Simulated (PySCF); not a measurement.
What B97-2 and PBE0 cost for C3H8FOS

C3H8FOS (SMILES C[S+](C)(=O)CF) has 14 atoms, and is taken here with a charge of +1 and with spin multiplicity 1. An NMR calculation at the PBE0/pcSseg-1 level (149 basis functions) finished in 17 s in PySCF, on 1 thread of an Arm Neoverse V2. Every run below took under a minute.

Neighbour distances: S–O 1.42 Å, C–S 1.79 to 1.85 Å, C–F 1.35 Å, C–H 1.09 Å. NMR calculations, computed with PySCF 2.14.0 (with in-house routines). Settings: density fitting. Each one ran with 1 thread of an Arm Neoverse V2.

Method  Basis                     Mean C shielding (ppm)  Mean H shielding (ppm)  HOMO–LUMO gap (eV)  Wall time  Notes
B97-2   6-311G** (164 functions)  129.4                   28.07                   8.61                13 s
PBE0    pcSseg-1 (149 functions)  124.5                   27.38                   8.89                17 s       also field gradients and fields on a grid

No ratio is drawn from the two times, since the runs differ in settings.

Each time is the wall time of a single run on a shared host, where other jobs can slow it. The results hold for the settings shown, and need not be converged.
